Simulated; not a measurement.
# How long does RPA@PBE take for CoN2?

CoN2 has 3 atoms, and is taken here as neutral and with spin multiplicity 2. A run at the RPA@PBE/def2-SVP level (59 basis functions) took 39 s, on 1 thread of an AMD EPYC 7R13 (Zen 3). Every run below took under five minutes.

Neighbour distances: Co–N 1.62 Å. Single points, computed with an electronic-structure code. Settings: def2-SVP (59 functions); unrestricted. Hardware for each run: 1 thread of an AMD EPYC 7R13 (Zen 3).

| Method | Energy (hartree) | Correlation energy (hartree) | Wall time | Notes |
| --- | --- | --- | --- | --- |
| PBE | −1491.47186 | – | 29 s |  |
| B97M-V | −1491.45568 | – | 1.9 min |  |
| r²SCAN | −1491.72919 | – | 77 s |  |
| HF | −1489.75466 | – | 16 s |  |
| B3LYP | −1491.80390 | – | 55 s |  |
| PBE0 | −1491.39638 | – | 48 s |  |
| ωB97M-V | −1491.63016 | – | 3.5 min |  |
| B2PLYP | −1491.33340 | – | 1.9 min | 11 frozen orbitals |
| RPA@PBE | −1490.51887 | −1.12979 | 39 s | 11 frozen orbitals |

No ratio to PBE is drawn for the higher levels, because of searches for a lower state. ⟨S²⟩ of the unrestricted determinant reaches 3.41, against 0.75 for a pure spin state.

The RPA@PBE run was launched with `dft run in.yaml --threads 1 --pin off --events-out ev --progress --plain --max-ram 4096MiB --backend cpu`.

Times are wall-clock times, each measured once on a shared host, where other jobs can slow it. The times of the program are those of a development build of December 2026. Unless noted, its times include a search for a lower state from other starts. The results hold for the settings shown, and need not be converged.
